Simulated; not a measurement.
# MgAlH5: results and run times by method

The system is a crystal of composition MgAlH5. A run at the r²SCAN level (14 atoms, 7×7×7 k mesh) took 48 s, on 1 thread of an Arm Neoverse V2. Every run below took under a minute.

Cell: 14 atoms, space group C222_1, edges of 6.885, 6.885 and 4.273 Å, angles of 90°, 90° and 141.8°, 8.95 Å³ per atom. Single points with forces, stress, populations and field gradients, computed with an electronic-structure code. Settings: a 7×7×7 k mesh; no spin polarisation. Hardware for each run: 1 thread of an Arm Neoverse V2.

| Method | Basis | Gap (eV) | Pressure (GPa) | Largest force (eV/Å) | Wall time | Notes |
| --- | --- | --- | --- | --- | --- | --- |
| PBE | PAW, 420 eV | 3.24 | 0.4 | 0.045 | 29 s | also fields on a grid |
| r²SCAN | PAW, 500 eV | 3.85 | −1.1 | 0.140 | 48 s |  |

No cost ratio is given, since the runs differ in settings.

The r²SCAN run was launched with `dft run input.yaml --threads 1 --pin off --max-ram 2560MiB --backend cpu --events-out ev --progress --plain --runs-dir out`.

Times are wall-clock times, each measured once on a shared host, where other jobs can slow it. The times of the program are those of a development build of December 2026. Gaps are read on the k mesh, which can miss the band edges. The results hold for the settings shown, and need not be converged.
